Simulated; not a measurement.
# How long does r²SCAN take for CHBInO?

CHBInO (SMILES [CH]1[B]2[O][In]12) has 5 atoms, and is taken here as neutral and with spin multiplicity 2. A run at the r²SCAN-D4/def2-SVP level (73 basis functions) finished in 3.9 s, on 1 thread of an Intel Xeon 6975P-C (Granite Rapids). Every run below took under ten seconds.

Neighbour distances include: In–O 2.49 Å, In–C 2.48 Å, In–B 2.52 Å, B–O 1.24 Å. Single points, computed with an electronic-structure code. Settings: unrestricted. Hardware for each run: 1 thread of an Intel Xeon 6975P-C (Granite Rapids).

| Method | Basis | Energy (hartree) | Wall time | Notes |
| --- | --- | --- | --- | --- |
| r²SCAN-D4 | def2-SVP (73 functions) | −328.79890 | 3.9 s | no search from other starts; core potential |
| HF | STO-3G (43 functions) | −5819.01622 | 2.1 s |  |

No cost ratio is given, since the runs differ in settings.

The r²SCAN-D4/def2-SVP run was launched with `dft run input.yaml --threads 1 --pin off --max-ram 2610MiB --events-out events.jsonl --progress --plain --runs-dir runs`.

Times are wall-clock times, each measured once on a host shared with other jobs, which makes it rough. The times of the program are those of a development build of December 2026. Unless noted, its times include a search for a lower state from other starts. Results belong to these settings; their convergence is not shown here.
